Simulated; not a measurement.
# Co3Si: results and run times by method

The system is a crystal of composition Co3Si. A relaxation of cell and atoms at the r²SCAN level (4 atoms, 6×6×6 k mesh) took 42 s, on 1 thread of an Arm Neoverse V2. Every run below took under a minute.

Starting cell: 4 atoms, space group Fm-3m, edges of 4.010 Å, angles of 60°, 11.40 Å³ per atom. Relaxations of cell and atoms, run with an electronic-structure code. Further output: populations. Settings: a 6×6×6 k mesh; spin-polarised.

| Method | Basis | Relaxed volume (Å³/atom) | Gap (eV) | Net moment (μB) | Wall time | Hardware |
| --- | --- | --- | --- | --- | --- | --- |
| PBE | PAW, 420 eV | 10.88 | none | 4.02 | 44 s | 1 thread, Intel Xeon at 2.5 GHz (Skylake/Cascade Lake) |
| r²SCAN | PAW, 500 eV | 10.65 | none | 4.40 | 42 s | 1 thread, Arm Neoverse V2 |

No cost ratio is given, since the runs differ in hardware and settings.

The r²SCAN run was launched with `dft run input.yaml --threads 1 --pin off --max-ram 3072MiB --backend cpu --events-out ev --progress --plain --runs-dir out`.

Times are wall-clock times, each measured once on a shared host, where other jobs can slow it. The times of the program are those of a development build of December 2026. Some runs may not have reached the lowest state. Results belong to these settings; their convergence is not shown here.
